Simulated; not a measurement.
# Timings for BGeSiH5: HF and r²SCAN

BGeSiH5 (SMILES B[SiH2][GeH]) has 8 atoms, and is taken here as neutral and with spin multiplicity 1. A run at the r²SCAN-D4/def2-SVP level (89 basis functions) needed 1.4 s, on 2 threads of an Arm Neoverse V2. Every run below took under ten seconds.

Neighbour distances include: Ge–Si 2.45 Å, B–Si 1.92 Å, Ge–H 1.63 Å, Si–H 1.48 Å. Single points, run with an electronic-structure code. Each run used 2 threads of an Arm Neoverse V2.
- r²SCAN-D4 (def2-SVP, 89 functions; no search from other starts): 1.4 s; energy −2393.83494 hartree
- HF (STO-3G, 37 functions): 0.12 s; energy −2364.54200 hartree

No cost ratio is given, since the runs differ in settings.

The r²SCAN-D4/def2-SVP run was launched with `dft run input.yaml --threads 2 --pin off --max-ram 4350MiB --events-out events.jsonl --progress --plain --runs-dir runs`.

Each time is the wall time of a single run on a host shared with other jobs, which makes it rough. The times of the program are those of a development build of December 2026. Unless noted, its times include a search for a lower state from other starts. The results hold for the settings shown, and need not be converged.
